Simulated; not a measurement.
# What PBE and RPA@PBE cost for Sn10H14O

Sn10H14O has 25 atoms, and is taken here as neutral and with spin multiplicity 1. A run at the RPA@PBE/def2-SVP level (344 basis functions) took 10 s, on one NVIDIA H100 GPU and 2 threads of an AMD EPYC 7R13 (Zen 3), building on an earlier run. Every run below took under a minute.

Neighbour distances: Sn–Sn 2.82 to 2.85 Å, Sn–O 1.88 Å, Sn–H 1.74 Å. Single points, computed with an electronic-structure code. Settings: no search from other starts. Hardware for each run: one NVIDIA H100 GPU and 2 threads of an AMD EPYC 7R13 (Zen 3).

| Method | Basis | Energy (hartree) | Correlation energy (hartree) | HOMO–LUMO gap (eV) | Wall time | Notes |
| --- | --- | --- | --- | --- | --- | --- |
| PBE-D4 | def2-SVP (344 functions) | −2226.58537 | – | 1.85 | 5.5 s | core potential; started from an earlier run |
| r²SCAN-D4 | def2-TZVP (615 functions) | −2227.62254 | – | 2.07 | 7.0 s | density fitting; core potential; started from an earlier run |
| HF | STO-3G (289 functions) | −59715.48147 | – | 10.59 | 7.0 s |  |
| PBE0-D4 | def2-SVP (344 functions) | −2226.68425 | – | 3.58 | 10 s | core potential; started from an earlier run |
| MP2 | def2-SVP (344 functions) | −2217.79179 | −1.32277 | – | 8.5 s | 41 frozen orbitals; core potential; started from an earlier run |
| RPA@PBE | def2-SVP (344 functions) | −2218.57001 | −2.30545 | – | 10 s | 41 frozen orbitals; core potential; started from an earlier run |

No ratio to PBE-D4/def2-SVP is drawn for the higher levels, because of different settings or a start from an earlier run.

The RPA@PBE/def2-SVP run was launched with `dft run in.yaml --threads 2 --pin off --events-out ev --progress --plain --max-ram 32768MiB --backend cuda --devices 0, --max-vram 18GiB`.

Times are wall-clock times, each measured once on a shared host, where other jobs can slow it. Other jobs may have used the GPU too. The times of the program are those of a development build of December 2026. The results hold for the settings shown, and need not be converged.
